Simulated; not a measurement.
# Si3NH7S at 2 levels of theory: results, times and hardware

Si3NH7S has 12 atoms, and is taken here as neutral and with spin multiplicity 1. A run at the r²SCAN-D4/def2-SVP level (121 basis functions) needed 6.0 s, on 2 threads of an AMD EPYC (Zen 3). Every run below took under ten seconds.

Neighbour distances include: Si–S 2.25 Å, Si–Si 2.27 Å, S–H 1.32 Å, Si–H 1.49 to 1.53 Å. No bond of normal length joins NH3, Si2H2S and SiH2, which come within 2.50 Å. Single points, run with an electronic-structure code. Each run used 2 threads of an AMD EPYC (Zen 3).

| Method | Basis | Energy (hartree) | Wall time | Notes |
| --- | --- | --- | --- | --- |
| r²SCAN-D4 | def2-SVP (121 functions) | −1324.88590 | 6.0 s | no search from other starts |
| HF | STO-3G (48 functions) | −1307.54980 | 1.6 s |  |

No ratio is drawn from the two times, since the runs differ in settings.

The r²SCAN-D4/def2-SVP run was launched with `dft run input.yaml --threads 2 --pin off --max-ram 4350MiB --events-out events.jsonl --progress --plain --runs-dir runs`.

Each time is the wall time of a single run on a shared host, where other jobs can slow it. The program was a development build of December 2026, and later builds may differ in speed. Unless noted, its times include a search for a lower state from other starts. Results belong to these settings; their convergence is not shown here.
